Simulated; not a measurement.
# How long does r²SCAN take for Na5C3N6?

The system is a crystal of composition Na5C3N6. A run at the r²SCAN level (14 atoms, 7×7×7 k mesh) finished in 36 s, on 1 thread of an Arm Neoverse V1. Every run below took under a minute.

Cell: 14 atoms, space group Im-3m, edges of 6.278 Å, angles of 109.5°, 13.61 Å³ per atom. Single points with forces and stress, run with an electronic-structure code. Settings: no spin polarisation.

| Method | Basis | k mesh | Gap (eV) | Pressure (GPa) | Largest force (eV/Å) | Wall time | Hardware | Notes |
| --- | --- | --- | --- | --- | --- | --- | --- | --- |
| PBE-D3(BJ) | PAW, 420 eV | 4×4×4 | none | −1.0 | 0.177 | 2.1 s | 2 threads, Intel Xeon Platinum 8488C (Sapphire Rapids) |  |
| r²SCAN | PAW, 500 eV | 7×7×7 | none | −2.9 | 0.714 | 36 s | 1 thread, Arm Neoverse V1 | also populations and field gradients |

No ratio is drawn from the two times, since the runs differ in hardware and settings.

The r²SCAN run was launched with `dft run input.yaml --threads 1 --pin off --max-ram 2560MiB --backend cpu --events-out ev --progress --plain --runs-dir out`.

Each time is the wall time of a single run on a shared host, where other jobs can slow it. The times of the program are those of a development build of December 2026. The results hold for the settings shown, and need not be converged.
